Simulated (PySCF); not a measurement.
# C7H10F2 at 2 levels of theory: results, times and hardware

C7H10F2 (SMILES FC(F)C1C2CCC1C2) has 19 atoms, and is taken here as neutral and with spin multiplicity 1. A run at the PBE0/def2-SVP level (176 basis functions) needed 12 s in PySCF, on 1 thread of an Arm Neoverse V1.

Neighbour distances: C–F 1.36 Å, C–C 1.51 to 1.55 Å, C–H 1.09 to 1.10 Å. NMR calculation with field gradients, run with PySCF 2.14.0 (with in-house routines). Settings: 6-31G* (146 functions); density fitting. B97-2 took 20 s on 1 thread of an Arm Neoverse V1. Result: mean C shielding 148.9 ppm, mean H shielding 30.25 ppm, HOMO–LUMO gap 10.84 eV.

The geometry is the same as above. Single point, computed with PySCF 2.14.0 (with in-house routines). Settings: def2-SVP (176 functions); density fitting. PBE0 took 12 s on 1 thread of an Arm Neoverse V1. Result: energy −471.56043 hartree, HOMO–LUMO gap 10.43 eV, dipole 2.41 D.

Times are wall-clock times, each measured once on a host shared with other jobs, which makes it rough. Results belong to these settings; their convergence is not shown here.
